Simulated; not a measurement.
Timings for CH2BSSi: HF and r²SCAN

CH2BSSi (SMILES B=C[Si]#[S+]) has 6 atoms, and is taken here with a charge of +1 and with spin multiplicity 1. A run at the r²SCAN-D4/def2-SVP level (74 basis functions) needed 1.6 s, on 1 thread of an Arm Neoverse V2. Every run below took under ten seconds.

Neighbour distances include: Si–S 1.96 Å, Si–C 1.82 Å, B–C 1.40 Å, C–H 1.10 Å. Single points, computed with an electronic-structure code. Each one ran with 1 thread of an Arm Neoverse V2.

Method     Basis                    Energy (hartree)  Wall time  Notes
r²SCAN-D4  def2-SVP (74 functions)  −751.13731        1.6 s      no search from other starts
HF         STO-3G (30 functions)    −741.42568        0.12 s

No ratio is drawn from the two times, since the runs differ in settings.

The r²SCAN-D4/def2-SVP run was launched with:
    dft run input.yaml --threads 1 --pin off --max-ram 2610MiB --events-out events.jsonl --progress --plain --runs-dir runs

Times are wall-clock times, each measured once on a host shared with other jobs, which makes it rough. The program was a development build of December 2026, and later builds may differ in speed. Unless noted, its times include a search for a lower state from other starts. The results hold for the settings shown, and need not be converged.
